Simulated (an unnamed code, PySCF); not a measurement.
# How long does CCSD(T) take for CH7BO2Si?

CH7BO2Si (SMILES BOCO[SiH3]) has 12 atoms, and is taken here as neutral and with spin multiplicity 1. A run at the CCSD(T)/def2-TZVPP level (264 basis functions) took 2.2 min in the unnamed code, on 4 threads of an Arm Neoverse V2.

Neighbour distances include: Si–O 1.66 Å, C–O 1.38 to 1.41 Å, B–O 1.35 Å, Si–H 1.48 to 1.49 Å. Single points, run with the unnamed code. Each run used 4 threads of an Arm Neoverse V2.

| Method | Basis | Energy (hartree) | Correlation energy (hartree) | HOMO–LUMO gap (eV) | Dipole (D) | Wall time | Notes |
| --- | --- | --- | --- | --- | --- | --- | --- |
| PBE-D4 | def2-TZVPP (264 functions) | −506.84187 | – | 5.59 | 1.03 | 2.0 s | also forces |
| r²SCAN-D4 | def2-TZVPP (264 functions) | −507.11011 | – | 6.32 | 1.01 | 3.6 s | also forces |
| PBE0-D4 | def2-TZVPP (264 functions) | −506.88646 | – | 8.07 | – | 2.3 s |  |
| ωB97M-V | def2-TZVPP (264 functions) | −507.14678 | – | 12.26 | 1.01 | 9.0 s | also forces |
| ωB97X-V | def2-TZVPP (264 functions) | −507.14350 | – | 12.67 | – | 6.5 s |  |
| B2PLYP | def2-TZVPP (264 functions) | −506.97406 | – | – | – | 4.3 s | 9 frozen orbitals |
| MP2 | def2-QZVPP (508 functions) | −506.40349 | −0.93198 | – | – | 18 s | 9 frozen orbitals |
| CCSD(T) | def2-TZVPP (264 functions) | −506.39642 | −0.94492 | – | – | 2.2 min | 9 frozen orbitals |

On like hardware and at like settings, r²SCAN-D4/def2-TZVPP took about 1.8 times as long as PBE-D4/def2-TZVPP, and ωB97M-V/def2-TZVPP about 4.4 times. No ratio to PBE-D4/def2-TZVPP is drawn for the other higher levels, since the runs differ in settings.

Neighbour distances include: Si–O 1.66 Å, C–O 1.38 to 1.41 Å, B–O 1.35 Å, Si–H 1.48 to 1.49 Å. Single points, run with PySCF 2.14.0.

| Method | Basis | Energy (hartree) | Correlation energy (hartree) | HOMO–LUMO gap (eV) | Dipole (D) | Notes |
| --- | --- | --- | --- | --- | --- | --- |
| BP86 | def2-TZVP (203 functions) | −507.27362 | – | 5.67 | 1.04 | also forces |
| HF | def2-SVP (109 functions) | −505.08651 | – | 15.56 | 1.08 | also forces |
| PBE0 | def2-SVP (109 functions) | −506.52168 | – | 8.18 | 1.09 | also forces |
| B2PLYP | cc-pVDZ (109 functions) | −506.81368 | – | – | – | 9 frozen orbitals |
| MP2 | 6-311G** (140 functions) | −506.13792 | −0.73290 | – | – | 9 frozen orbitals; also forces |

The CCSD(T)/def2-TZVPP run was launched with `dft run in.yaml --threads 4 --pin off --events-out ev --progress --plain --max-ram 10444MiB`.

Times are wall-clock times, each measured once on a shared host, where other jobs can slow it. The times of the unnamed code are those of a development build of December 2026. Unless noted, its times include a search for a lower state from other starts. The results hold for the settings shown, and need not be converged.
